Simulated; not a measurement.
# How long does r²SCAN take for C2F3Si?

C2F3Si (SMILES F[Si]=C=C(F)F) has 6 atoms, and is taken here as neutral and with spin multiplicity 2. A run at the r²SCAN-D4/def2-SVP level (88 basis functions) took 3.3 s, on 2 threads of an Arm Neoverse V1. Every run below took under ten seconds.

Neighbour distances: Si–F 1.62 Å, Si–C 1.80 Å, C–F 1.33 to 1.35 Å, C–C 1.31 Å. Single points, run with an electronic-structure code. Settings: unrestricted. Each one ran with 2 threads of an Arm Neoverse V1.
- r²SCAN-D4 (def2-SVP, 88 functions; no search from other starts): 3.3 s; energy −664.57482 hartree
- HF (STO-3G, 34 functions): 0.36 s; energy −654.41631 hartree

No cost ratio is given, since the runs differ in settings. ⟨S²⟩ of the unrestricted determinant reaches 1.11, against 0.75 for a pure spin state.

The r²SCAN-D4/def2-SVP run was launched with `dft run input.yaml --threads 2 --pin off --max-ram 4350MiB --events-out events.jsonl --progress --plain --runs-dir runs`.

Each time is the wall time of a single run on a host shared with other jobs, which makes it rough. The times of the program are those of a development build of December 2026. Unless noted, its times include a search for a lower state from other starts. The results hold for the settings shown, and need not be converged.
